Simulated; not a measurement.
# Timings for B2NHF2: r²SCAN and PBE0

B2NHF2 (SMILES B=NB(F)F) has 6 atoms, and is taken here as neutral and with spin multiplicity 3, which need not be its ground state. A run at the PBE0/def2-TZVPD level (200 basis functions) took 43 s, on 2 threads of an Arm Neoverse V1. Every run below took under a minute.

Neighbour distances: B–F 1.32 Å, B–N 1.25 to 1.41 Å, B–H 1.18 Å. Single point, computed with an electronic-structure code. Settings: def2-TZVPD (200 functions); unrestricted. PBE0 took 43 s on 2 threads of an Arm Neoverse V1. Result: energy −304.50331 hartree.

Another geometry was used too. Neighbour distances: B–F 1.32 Å, B–N 1.25 to 1.39 Å, B–H 1.14 Å. Single point, run with an electronic-structure code. Settings: def2-SVP (75 functions); unrestricted; no search from other starts. r²SCAN-D4 took 3.6 s on 2 threads of an Arm Neoverse V1. Result: energy −304.31901 hartree.

The PBE0/def2-TZVPD run was launched with `dft run input.yaml --threads 2 --pin off --max-ram 4350MiB --events-out events.jsonl --progress --plain --runs-dir runs`.

Times are wall-clock times, each measured once on a shared host, where other jobs can slow it. The program was a development build of December 2026, and later builds may differ in speed. Unless noted, its times include a search for a lower state from other starts. The results hold for the settings shown, and need not be converged.
